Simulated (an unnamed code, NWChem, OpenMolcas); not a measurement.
The cost of calculations on C2H5FOSi

C2H5FOSi has 10 atoms, and is taken here as neutral and with spin multiplicity 3, which need not be its ground state. A run at the CCSD(T)/def2-SVP level (99 basis functions) finished in 96 s in the unnamed code, on 1 thread of an AMD EPYC 9R45 (Zen 5).

Neighbour distances include: Si–O 1.67 Å, Si–C 1.90 to 2.29 Å, C–F 1.38 Å, C–O 1.44 Å. Single points, run with the unnamed code. Settings: def2-SVP (99 functions); unrestricted. Hardware for each run: 1 thread of an AMD EPYC 9R45 (Zen 5).

Method   Energy (hartree)  Correlation energy (hartree)  Wall time  Notes
PBE      −542.84658        –                             9.6 s
revPBE   −543.13200        –                             9.3 s
r²SCAN   −543.11205        –                             21 s
HF       −541.33266        –                             6.6 s
B3LYP    −543.27413        –                             17 s
BHLYP    −543.10884        –                             18 s
PBE0     −542.86566        –                             14 s
B2PLYP   −542.88161        –                             14 s       9 frozen orbitals
MP2      −542.03561        −0.70295                      6.3 s      9 frozen orbitals
CCSD(T)  −542.11982        −0.78717                      96 s       9 frozen orbitals

No ratio to PBE is drawn for the higher levels, because of different settings or searches for a lower state. MP2 gives 89 % of the correlation energy of CCSD(T). The T1 diagnostic reaches 0.052, so coupled cluster is less dependable here than usual.

The geometry is the same as above. Single points, computed with OpenMolcas 26.06. Settings: def2-SVP (99 functions); unrestricted. Each run used 1 thread of an Intel Xeon Platinum 8259CL (Cascade Lake).

Method  Energy (hartree)  Dipole (D)
PBE     −542.84658        2.74
r²SCAN  −543.11205        2.98
HF      −541.32645        4.40
B3LYP   −543.27413        2.85

The geometry is the same as above. Single points, run with NWChem 7.3.0. Settings: def2-SVP (99 functions); unrestricted. Each one ran with 1 thread of an AMD EPYC 9R45 (Zen 5).

Method  Energy (hartree)  Correlation energy (hartree)  Dipole (D)  Notes
PBE     −542.84657        –                             2.73
HF      −541.32645        –                             4.40
B3LYP   −543.27413        –                             2.85
MP2     −542.05387        −0.72743                      –           9 frozen orbitals

The CCSD(T) run was launched with:
    dft run job.yaml --threads 1 --pin off --max-ram 3480MiB --events-out events.jsonl --progress --plain --runs-dir runs

Each time is the wall time of a single run on a host shared with other jobs, which makes it rough. The unnamed code was a development build of December 2026, and later builds may differ in speed. Unless noted, its times include a search for a lower state from other starts. The results hold for the settings shown, and need not be converged.
